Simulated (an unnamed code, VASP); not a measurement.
# Cs7SrPb8Br24: PBEsol and HSE06

The system is a supercell of composition Cs7SrPb8Br24 with a charge of +1 per cell. A run at the HSE06 level (40 atoms, 1×1×1 shifted k mesh) finished in 4.6 min in the unnamed code, on 7 threads of an Arm Neoverse V2.

Cell: 40 atoms, edges of 11.763 Å, angles of 90°, 40.69 Å³ per atom. Single point with forces, populations and analysis of states, computed with the unnamed code. Settings: plane waves to 420 eV with PAW; a 1×1×1 shifted k mesh; no spin polarisation; symmetry off. HSE06 took 4.6 min on 7 threads of an Arm Neoverse V2. Result: gap 3.85 eV, largest force 0.101 eV/Å.

The cell is the same as above. Single point with forces and stress, run with VASP 6.6.1. Settings: plane waves to 400 eV with PAW (Br, Cs_sv, Pb_d, Sr_sv); a 1×1×1 shifted k mesh; no spin polarisation; symmetry off; PBEsol. Result: largest force 0.020 eV/Å.

A busy host probably lengthened the run of PBEsol.

The HSE06 run was launched with `dft run in.yaml --threads 7 --pin off --max-ram 13300MiB --runs-dir r --events-out ev --progress --plain`.

Each time is the wall time of a single run on a host shared with other jobs, which makes it rough. The unnamed code was a development build of December 2026, and later builds may differ in speed. Gaps lie between the cell's highest filled and lowest empty level on the k mesh. Results belong to these settings; their convergence is not shown here.
